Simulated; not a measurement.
# GaSi3HF at 2 levels of theory: results, times and hardware

GaSi3HF (SMILES [F][Ga].[Si][SiH][Si]) has 6 atoms, and is taken here as neutral and with spin multiplicity 2. A run at the r²SCAN-D4/def2-SVP level (105 basis functions) needed 8.4 s, on 2 threads of an Arm Neoverse V2.

Neighbour distances: Ga–F 1.87 Å, Si–Si 2.25 Å, Si–H 1.51 Å. No bond of normal length joins GaF and Si3H, which come within 2.92 Å. Single points, computed with an electronic-structure code. Settings: unrestricted. Each run used 2 threads of an Arm Neoverse V2.
- r²SCAN-D4 (def2-SVP, 105 functions; no search from other starts): 8.4 s; energy −2892.96740 hartree
- HF (STO-3G, 51 functions): 16 s; energy −2856.23998 hartree

No cost ratio is given, since the runs differ in settings. ⟨S²⟩ of the unrestricted determinant reaches 1.77, against 0.75 for a pure spin state.

The r²SCAN-D4/def2-SVP run was launched with `dft run input.yaml --threads 2 --pin off --max-ram 4350MiB --events-out events.jsonl --progress --plain --runs-dir runs`.

Times are wall-clock times, each measured once on a shared host, where other jobs can slow it. The times of the program are those of a development build of December 2026. Unless noted, its times include a search for a lower state from other starts. The results hold for the settings shown, and need not be converged.
